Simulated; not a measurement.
# C3H2P at 3 levels of theory: results, times and hardware

C3H2P (SMILES C=C=C=[P-]) has 6 atoms, and is taken here with a charge of −1 and with spin multiplicity 3, which need not be its ground state. A run at the CCSD(T)/def2-SVPD level (100 basis functions) took 57 s, on 1 thread of an Intel Xeon at 2.5 GHz (Skylake/Cascade Lake). Every run below took under five minutes.

Neighbour distances: C–P 1.68 Å, C–C 1.27 to 1.37 Å, C–H 1.09 Å. Single points, computed with an electronic-structure code. Settings: unrestricted. Hardware for each run: 1 thread of an Intel Xeon at 2.5 GHz (Skylake/Cascade Lake).
- MP2 (def2-TZVPPD, 193 functions; 8 frozen orbitals): 59 s; energy −456.04754 hartree, correlation energy −0.58254 hartree
- CCSD(T) (def2-SVPD, 100 functions; 8 frozen orbitals): 57 s; energy −455.77713 hartree, correlation energy −0.55785 hartree

No cost ratio is given, since the runs differ in settings. ⟨S²⟩ of the unrestricted determinant reaches 2.19, against 2.00 for a pure spin state.

Another geometry was used too. Neighbour distances: C–P 1.62 Å, C–C 1.32 to 1.34 Å, C–H 1.10 to 1.11 Å. Single point, run with an electronic-structure code. Settings: def2-TZVPD (172 functions); unrestricted. PBE0 took 20 s on 1 thread of an Intel Xeon at 2.5 GHz (Skylake/Cascade Lake). Result: energy −456.55631 hartree.

The CCSD(T)/def2-SVPD run was launched with `dft run input.yaml --threads 1 --pin off --max-ram 2610MiB --events-out events.jsonl --progress --plain --runs-dir runs`.

Times are wall-clock times, each measured once on a shared host, where other jobs can slow it. The program was a development build of December 2026, and later builds may differ in speed. Unless noted, its times include a search for a lower state from other starts. The results hold for the settings shown, and need not be converged.
